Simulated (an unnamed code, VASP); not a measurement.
# The cost of calculations on Be2Ga

The system is a crystal of composition Be2Ga. A relaxation of cell and atoms at the r²SCAN level (3 atoms, 11×11×11 k mesh) finished in 27 s in the unnamed code, on 2 threads of an Arm Neoverse V1, building on an earlier run.

Starting cell: 3 atoms, space group Fm-3m, edges of 3.767 Å, angles of 60°, 12.60 Å³ per atom. Relaxation of cell and atoms, computed with the unnamed code. Further output: DOS, Bader charges, populations and fields on a grid. Settings: plane waves to 500 eV with PAW; an 11×11×11 k mesh; no spin polarisation; started from an earlier run. r²SCAN took 27 s on 2 threads of an Arm Neoverse V1. Result: relaxed volume 12.71 Å³/atom, no gap.

Another cell: 3 atoms, space group Fm-3m, edges of 3.763 Å, angles of 60°, 12.56 Å³ per atom. Single point with populations and fields on a grid, computed with VASP 6.6.1. Settings: plane waves to 600 eV with PAW (Be, Ga_d); a 6×6×6 k mesh; spin-polarised; PBE. Result: no gap, pressure 1.8 GPa.

The r²SCAN run was launched with `dft run input.yaml --threads 2 --pin off --max-ram 2560MiB --backend cpu --events-out ev --progress --plain --runs-dir out`.

Times are wall-clock times, each measured once on a shared host, where other jobs can slow it. The times of the unnamed code are those of a development build of December 2026. Results belong to these settings; their convergence is not shown here.
